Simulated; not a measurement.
# SiPH5O2: results and run times by method

SiPH5O2 (SMILES OPO[SiH3]) has 9 atoms, and is taken here as neutral and with spin multiplicity 1. A run at the r²SCAN-D4/def2-SVP level (89 basis functions) needed 2.6 s, on 1 thread of an Intel Xeon at 2.7 GHz. Every run below took under ten seconds.

Neighbour distances include: P–O 1.61 to 1.65 Å, Si–O 1.63 Å, P–H 1.43 Å, Si–H 1.46 Å. Single points, computed with an electronic-structure code. Each run used 1 thread of an Intel Xeon at 2.7 GHz.

| Method | Basis | Energy (hartree) | HOMO–LUMO gap (eV) | Wall time | Notes |
| --- | --- | --- | --- | --- | --- |
| r²SCAN-D4 | def2-SVP (89 functions) | −783.89114 | 5.41 | 2.6 s | no search from other starts |
| HF | STO-3G (33 functions) | −773.10452 | – | 0.26 s |  |

No cost ratio is given, since the runs differ in settings.

The r²SCAN-D4/def2-SVP run was launched with `dft run input.yaml --threads 1 --pin off --max-ram 2610MiB --events-out events.jsonl --progress --plain --runs-dir runs`.

Times are wall-clock times, each measured once on a shared host, where other jobs can slow it. The times of the program are those of a development build of December 2026. Unless noted, its times include a search for a lower state from other starts. The results hold for the settings shown, and need not be converged.
